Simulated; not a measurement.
# C2H6SeSi at 8 levels of theory: results, times and hardware

C2H6SeSi (SMILES [SeH]C1C[SiH2]1) has 10 atoms, and is taken here as neutral and with spin multiplicity 1. A run at the CCSD(T)/def2-TZVPP level (236 basis functions) needed 1.8 min, on 4 threads of an Arm Neoverse V2. Every run below took under five minutes.

Neighbour distances include: C–Se 1.93 Å, Si–C 1.85 Å, C–C 1.54 Å, Se–H 1.47 Å. Single points, computed with an electronic-structure code. Each one ran with 4 threads of an Arm Neoverse V2.

| Method | Basis | Energy (hartree) | Correlation energy (hartree) | HOMO–LUMO gap (eV) | Dipole (D) | Wall time | Notes |
| --- | --- | --- | --- | --- | --- | --- | --- |
| PBE-D4 | def2-TZVPP (236 functions) | −2770.24389 | – | 4.02 | 1.31 | 2.0 s | also forces |
| r²SCAN-D4 | def2-TZVPP (236 functions) | −2770.77247 | – | 4.48 | 1.44 | 4.2 s | also forces |
| PBE0-D4 | def2-TZVPP (236 functions) | −2770.36145 | – | 5.96 | – | 2.5 s |  |
| ωB97M-V | def2-TZVPP (236 functions) | −2770.65419 | – | 9.84 | 1.51 | 9.5 s | also forces |
| ωB97X-V | def2-TZVPP (236 functions) | −2770.56963 | – | 10.22 | – | 6.5 s |  |
| B2PLYP | def2-TZVPP (236 functions) | −2770.27929 | – | – | – | 4.4 s | 16 frozen orbitals |
| MP2 | def2-QZVPP (453 functions) | −2769.12232 | −1.07377 | – | – | 18 s | 16 frozen orbitals |
| CCSD(T) | def2-TZVPP (236 functions) | −2768.80007 | −0.81160 | – | – | 1.8 min | 16 frozen orbitals |

At the same numerical settings on the same kind of machine, r²SCAN-D4/def2-TZVPP took about 2.0 times as long as PBE-D4/def2-TZVPP, and ωB97M-V/def2-TZVPP about 4.6 times. No ratio to PBE-D4/def2-TZVPP is drawn for the other higher levels, since the runs differ in settings.

The CCSD(T)/def2-TZVPP run was launched with `dft run in.yaml --threads 4 --pin off --events-out ev --progress --plain --max-ram 10444MiB`.

Times are wall-clock times, each measured once on a shared host, where other jobs can slow it. The times of the program are those of a development build of December 2026. Unless noted, its times include a search for a lower state from other starts. Results belong to these settings; their convergence is not shown here.
